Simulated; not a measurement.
The cost of calculations on Zr3Ga

The system is a crystal of composition Zr3Ga. A run at the r²SCAN level (4 atoms, 8×8×8 k mesh) finished in 19 s, on 1 thread of an Intel Xeon Platinum 8488C (Sapphire Rapids).

Cell: 4 atoms, space group Pm-3m, edges of 4.343 Å, angles of 90°, 20.48 Å³ per atom. Single points with forces and stress, computed with an electronic-structure code. Settings: no spin polarisation.

Method  Basis        k mesh    Gap (eV)  Pressure (GPa)  Wall time  Hardware                                               Notes
PBE     PAW, 420 eV  10×10×10  none      0.7             74 s       1 thread, Arm Neoverse V2                              also analysis of states
r²SCAN  PAW, 500 eV  8×8×8     none      0.0             19 s       1 thread, Intel Xeon Platinum 8488C (Sapphire Rapids)  also Bader charges and fields on a grid

No cost ratio is given, since the runs differ in hardware and settings.

The r²SCAN run was launched with:
    dft run input.yaml --threads 1 --pin off --max-ram 2560MiB --backend cpu --events-out ev --progress --plain --runs-dir out

Each time is the wall time of a single run on a shared host, where other jobs can slow it. The program was a development build of December 2026, and later builds may differ in speed. The results hold for the settings shown, and need not be converged.
